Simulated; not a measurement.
# How long does MP2 take for C32H12F4FeN8?

C32H12F4FeN8 has 57 atoms, and is taken here as neutral and with spin multiplicity 1. A run at the MP2/def2-SVP level (707 basis functions) took 89 s, on one NVIDIA H100 GPU and 4 threads of an AMD EPYC 7R13 (Zen 3), building on an earlier run.

Neighbour distances include: Fe–N 1.92 Å, C–F 1.34 Å, C–N 1.32 to 1.39 Å, C–C 1.40 to 1.46 Å. Single points, run with an electronic-structure code. Settings: no search from other starts. Each run used one NVIDIA H100 GPU and 4 threads of an AMD EPYC 7R13 (Zen 3).

| Method | Basis | Energy (hartree) | Correlation energy (hartree) | HOMO–LUMO gap (eV) | Wall time | Notes |
| --- | --- | --- | --- | --- | --- | --- |
| PBE-D4 | def2-SVP (707 functions) | −3323.81793 | – | – | 11 s | density fitting; started from an earlier run |
| B97M-V | def2-SVP (707 functions) | −3325.80940 | – | 0.36 | 37 s | density fitting; started from an earlier run |
| r²SCAN-D4 | def2-SVP (707 functions) | −3325.19383 | – | 0.07 | 20 s | density fitting; started from an earlier run |
| HF | STO-3G (250 functions) | −3274.88290 | – | 5.81 | 21 s |  |
| PBE0-D4 | def2-SVP (707 functions) | −3323.83214 | – | 2.37 | 14 s | density fitting; started from an earlier run |
| ωB97X-V | def2-SVP (707 functions) | −3325.47796 | – | 5.00 | 23 s | density fitting; started from an earlier run |
| MP2 | def2-SVP (707 functions) | −3319.27302 | −6.43966 | – | 89 s | 49 frozen orbitals; started from an earlier run |

No ratio to PBE-D4/def2-SVP is drawn for the higher levels, because of different settings or a start from an earlier run.

The MP2/def2-SVP run was launched with `dft run in.yaml --threads 4 --pin off --events-out ev --progress --plain --max-ram 66560MiB --backend cuda --devices 0, --max-vram 37GiB`.

Each time is the wall time of a single run on a host shared with other jobs, which makes it rough. Other jobs may have used the GPU too. The times of the program are those of a development build of December 2026. The results hold for the settings shown, and need not be converged.
